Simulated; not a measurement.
# How long does CCSD(T) take for H2SeS?

H2SeS has 4 atoms, and is taken here as neutral and with spin multiplicity 1. A run at the CCSD(T)/def2-TZVPP level (118 basis functions) took 3.8 s, on 2 threads of an Intel Xeon 6975P-C (Granite Rapids). Every run below took under ten seconds.

Neighbour distances: Se–S 2.09 Å, Se–H 1.50 Å. Single points, computed with an electronic-structure code. Settings: def2-TZVPP (118 functions). Each one ran with 2 threads of an Intel Xeon 6975P-C (Granite Rapids).

| Method | Energy (hartree) | Correlation energy (hartree) | HOMO–LUMO gap (eV) | Wall time | Notes |
| --- | --- | --- | --- | --- | --- |
| PBE-D4 | −2800.38828 | – | – | 0.95 s |  |
| r²SCAN-D4 | −2800.87622 | – | – | 1.7 s |  |
| B3LYP-D4 | −2800.97428 | – | – | 0.95 s |  |
| PBE0-D4 | −2800.49345 | – | 5.42 | 0.85 s |  |
| ωB97M-V | −2800.74823 | – | – | 2.4 s |  |
| CCSD(T) | −2799.00388 | −0.50491 | – | 3.8 s | 14 frozen orbitals |

With matching settings and hardware, ωB97M-V took about 1.4 times as long as r²SCAN-D4, and CCSD(T) about 2.3 times. No ratio to r²SCAN-D4 is drawn for B3LYP-D4 or PBE0-D4, because of a very short run.

The CCSD(T) run was launched with `dft run in.yaml --threads 2 --pin off --events-out ev --progress --plain --max-ram 4352MiB`.

Each time is the wall time of a single run on a host shared with other jobs, which makes it rough. The times of the program are those of a development build of December 2026. Unless noted, its times include a search for a lower state from other starts. Results belong to these settings; their convergence is not shown here.
